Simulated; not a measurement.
# C4H4BBrS at 3 levels of theory: results, times and hardware

C4H4BBrS (SMILES Bc1ccsc1Br) has 11 atoms, and is taken here as neutral and with spin multiplicity 1. A run at the CCSD(T)/def2-SVP level (140 basis functions) took 1.8 min, on 2 threads of an AMD EPYC (Zen 3).

Neighbour distances include: C–Br 1.88 Å, C–S 1.73 to 1.74 Å, C–C 1.36 to 1.45 Å, B–C 1.53 Å. Single points, computed with an electronic-structure code. Each run used 2 threads of an AMD EPYC (Zen 3).

| Method | Basis | Energy (hartree) | Correlation energy (hartree) | Wall time | Notes |
| --- | --- | --- | --- | --- | --- |
| MP2 | def2-TZVPP (301 functions) | −3149.64950 | −1.18173 | 37 s | 19 frozen orbitals |
| CCSD(T) | def2-SVP (140 functions) | −3148.85975 | −1.04561 | 1.8 min | 19 frozen orbitals |

No cost ratio is given, since the runs differ in settings.

Another geometry was used too. Neighbour distances include: C–Br 1.87 Å, C–S 1.73 Å, C–C 1.35 to 1.43 Å, B–C 1.53 Å. Single point, computed with an electronic-structure code. Settings: def2-SVP (140 functions); no search from other starts. r²SCAN-D4 took 7.2 s on 2 threads of an AMD EPYC (Zen 3). Result: energy −3151.28746 hartree, HOMO–LUMO gap 3.43 eV.

The CCSD(T)/def2-SVP run was launched with `dft run input.yaml --threads 2 --pin off --max-ram 5220MiB --events-out events.jsonl --progress --plain --runs-dir runs`.

Times are wall-clock times, each measured once on a shared host, where other jobs can slow it. The program was a development build of December 2026, and later builds may differ in speed. Unless noted, its times include a search for a lower state from other starts. Results belong to these settings; their convergence is not shown here.
